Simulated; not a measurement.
# C2HLiO at 3 levels of theory: results, times and hardware

C2HLiO (SMILES [Li][O]C#C) has 5 atoms, and is taken here as neutral and with spin multiplicity 1. A run at the CCSD(T)/def2-TZVPP level (126 basis functions) took 20 s, on 1 thread of an AMD EPYC (Zen 3). Every run below took under a minute.

Neighbour distances: C–O 1.27 Å, C–C 1.22 Å, Li–O 1.63 Å, C–H 1.06 Å. Single points, computed with an electronic-structure code. Each run used 1 thread of an AMD EPYC (Zen 3).

| Method | Basis | Energy (hartree) | Correlation energy (hartree) | HOMO–LUMO gap (eV) | Dipole (D) | Wall time | Notes |
| --- | --- | --- | --- | --- | --- | --- | --- |
| PBE0 | def2-TZVPD (140 functions) | −159.39326 | – | 3.82 | 8.24 | 8.7 s | also forces |
| CCSD(T) | def2-TZVPP (126 functions) | −159.27184 | −0.61124 | – | – | 20 s | 3 frozen orbitals |

No cost ratio is given, since the runs differ in settings.

Another geometry was used too. Neighbour distances: C–O 1.28 Å, C–C 1.20 Å, Li–O 1.56 Å, C–H 1.04 Å. Single point, run with an electronic-structure code. Settings: def2-SVP (56 functions); no search from other starts. r²SCAN-D4 took 2.8 s on 1 thread of an AMD EPYC (Zen 3). Result: energy −159.31475 hartree.

The CCSD(T)/def2-TZVPP run was launched with `dft run input.yaml --threads 1 --pin off --max-ram 2610MiB --events-out events.jsonl --progress --plain --runs-dir runs`.

Each time is the wall time of a single run on a shared host, where other jobs can slow it. The times of the program are those of a development build of December 2026. Unless noted, its times include a search for a lower state from other starts. Results belong to these settings; their convergence is not shown here.
